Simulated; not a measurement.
# How long does B3LYP take for C3H8BClO?

C3H8BClO (SMILES CC(Cl)CBO) has 14 atoms, and is taken here as neutral and with spin multiplicity 1. A geometry optimisation at the B3LYP/def2-SVP level (128 basis functions) took 19 s, on 2 threads of an AMD EPYC 9R45 (Zen 5). Every run below took under five minutes.

Neighbour distances at the start include: C–Cl 1.77 Å, B–O 1.47 Å, C–C 1.50 to 1.55 Å, B–C 1.64 Å. Geometry optimisations, run with an electronic-structure code. Settings: def2-SVP (128 functions).

| Method | Energy (hartree) | Dipole (D) | Wall time | Hardware |
| --- | --- | --- | --- | --- |
| B3LYP | −679.17988 | 3.46 | 19 s | 2 threads, AMD EPYC 9R45 (Zen 5) |
| PBE0 | −678.74975 | 3.46 | 62 s | 2 threads, Intel Xeon Platinum 8259CL (Cascade Lake) |

No ratio is drawn from the two times, since the runs differ in hardware and settings.

The B3LYP run was launched with `dft run input.yaml --threads 2 --pin off --max-ram 3072MiB --backend cpu --events-out ev --progress --plain --runs-dir out`.

Each time is the wall time of a single run on a shared host, where other jobs can slow it. The program was a development build of December 2026, and later builds may differ in speed. Unless noted, its times include a search for a lower state from other starts. The results hold for the settings shown, and need not be converged.
